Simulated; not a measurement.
# What PBE and r²SCAN cost for NaPt3B

The system is a crystal of composition NaPt3B. A relaxation of cell and atoms at the r²SCAN level (10 atoms, 9×9×8 k mesh) needed 8.5 min, on 1 thread of an Arm Neoverse V1.

Starting cell: 10 atoms, space group P6/mmm, edges of 5.607, 5.607 and 5.554 Å, angles of 90°, 90° and 120°, 15.12 Å³ per atom. Relaxations of cell and atoms, run with an electronic-structure code. Settings: no spin polarisation. Hardware for each run: 1 thread of an Arm Neoverse V1.
- PBE (plane waves to 420 eV with PAW; 12×12×8 mesh): 3.4 min; relaxed volume 15.13 Å³/atom, no gap
- r²SCAN (plane waves to 500 eV with PAW; 9×9×8 mesh): 8.5 min; relaxed volume 14.78 Å³/atom, no gap

No cost ratio is given, since the runs differ in settings.

The r²SCAN run was launched with `dft run input.yaml --threads 1 --pin off --max-ram 2560MiB --backend cpu --events-out ev --progress --plain --runs-dir out`.

Each time is the wall time of a single run on a host shared with other jobs, which makes it rough. The program was a development build of December 2026, and later builds may differ in speed. Results belong to these settings; their convergence is not shown here.
